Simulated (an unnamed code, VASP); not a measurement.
# How long does HSE06 take for Sb2As2?

The system is a slab of composition Sb2As2. A run at the HSE06 level (4 atoms, 4×4×1 k mesh) took 67 s in the unnamed code, on one NVIDIA H100 GPU and 2 threads of an AMD EPYC 7R13 (Zen 3).

Cell: 4 atoms, edges of 4.913, 3.945 and 28.624 Å, angles of 90°. Single points with forces and stress, computed with the unnamed code. Settings: no spin polarisation.

| Method | Basis | k mesh | Gap (eV) | Largest force (eV/Å) | Wall time | Hardware | Notes |
| --- | --- | --- | --- | --- | --- | --- | --- |
| PBE | PAW, 420 eV | 4×4×1 | 0.87 | 0.324 | 4.4 s | 4 threads, Arm Neoverse V2 | also fields on a grid |
| r²SCAN | PAW, 500 eV | 6×6×1 | 0.89 | 0.002 | 22 s | 2 threads, AMD EPYC 7R13 (Zen 3) | also bands on a path |
| HSE06 | PAW, 420 eV | 4×4×1 | 1.40 | 0.178 | 67 s | 1 × NVIDIA H100 + 2 threads, AMD EPYC 7R13 (Zen 3) | also bands on a path |
| r²SCAN0 | PAW, 500 eV | 4×4×1 | 2.17 | 0.313 | 87 s | 1 × NVIDIA H100 + 2 threads, AMD EPYC 7R13 (Zen 3) | also bands on a path |
| r²SCANh | PAW, 500 eV | 4×4×1 | 1.50 | 0.155 | 90 s | 1 × NVIDIA H100 + 2 threads, AMD EPYC 7R13 (Zen 3) | also bands on a path |

No ratio to PBE is drawn for the higher levels, since the runs differ in hardware and settings. The gap is 0.53 eV wider with HSE06 than with PBE.

The cell is the same as above. Single points with forces and stress, computed with VASP 6.6.1. Settings: no spin polarisation.

| Method | Basis | k mesh | Gap (eV) | Largest force (eV/Å) | Hardware | Notes |
| --- | --- | --- | --- | --- | --- | --- |
| PBE | PAW (As, Sb), 400 eV | 4×6×1 | 0.85 | 0.363 | 1 MPI rank, Intel Xeon |  |
| r²SCAN | PAW (As, Sb), 440 eV | 4×6×1 | 1.05 | 0.053 | 1 MPI rank, Intel Xeon | also fields on a grid |
| HSE06 | PAW (As, Sb), 400 eV | 4×4×1 | 1.41 | 0.268 | 1 MPI rank, AMD EPYC (Zen 5) |  |

The starting cell is the same as above. Relaxation of the atoms and part of the cell, run with the unnamed code. Settings: plane waves to 420 eV with PAW; a 4×4×1 k mesh; no spin polarisation. HSE06 took 4.7 min on one NVIDIA H100 GPU and 2 threads of an AMD EPYC 7R13 (Zen 3). Result: gap 1.30 eV.

Another structure of this composition, at the start: 4 atoms, edges of 4.604, 4.084 and 28.624 Å, angles of 90°. Relaxations of the atoms and part of the cell, computed with the unnamed code. Settings: a 6×6×1 k mesh; no spin polarisation. Each run used one NVIDIA H100 GPU and 2 threads of an AMD EPYC 7R13 (Zen 3).

| Method | Basis | Gap (eV) | Wall time | Notes |
| --- | --- | --- | --- | --- |
| LDA | PAW, 420 eV | 0.36 | 24 s | also fields on a grid |
| r²SCAN | PAW, 500 eV | 0.89 | 34 s |  |

No cost ratio is given, since the runs differ in settings.

Each step of the HSE06 (VASP) run was launched with `mpirun -np 1 vasp_std > vasp.out`.

Times are wall-clock times, each measured once on a host shared with other jobs, which makes it rough. Other jobs may have used the GPU too. The times of the unnamed code are those of a development build of December 2026. Gaps lie between the cell's highest filled and lowest empty level on the k mesh. Results belong to these settings; their convergence is not shown here.
